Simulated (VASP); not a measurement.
How long does r²SCAN take for Se?

The system is a crystal of composition Se. A run at the r²SCAN level (1 atom, 22×22×22 k mesh) needed 6.9 min in VASP, with 1 MPI rank on a virtual AMD Turin. Every run below took under ten minutes.

Cell: 1 atom, space group Fm-3m, edges of 3.066 Å, angles of 60°, 20.37 Å³ per atom. Single points, computed with VASP 6.6.1. Settings: plane waves to 520 eV with PAW (Se); no spin polarisation.

Method  k mesh    Gap (eV)  Pressure (GPa)  Wall time  Hardware
PBE     43×43×43  none      0.0             4.0 min    1 MPI rank, Intel Xeon Platinum 8259CL (Cascade Lake)
r²SCAN  22×22×22  none      −0.1            6.9 min    1 MPI rank, virtual AMD Turin

No ratio is drawn from the two times, since the runs differ in hardware and settings. The time of r²SCAN includes a first step with PBE, which took 58 s. A busy host probably lengthened the run of r²SCAN.

Each step of the r²SCAN run was launched with:
    mpirun -np 1 vasp_std > vasp.out

Each time is the wall time of a single run on a shared host, where other jobs can slow it. The results hold for the settings shown, and need not be converged.
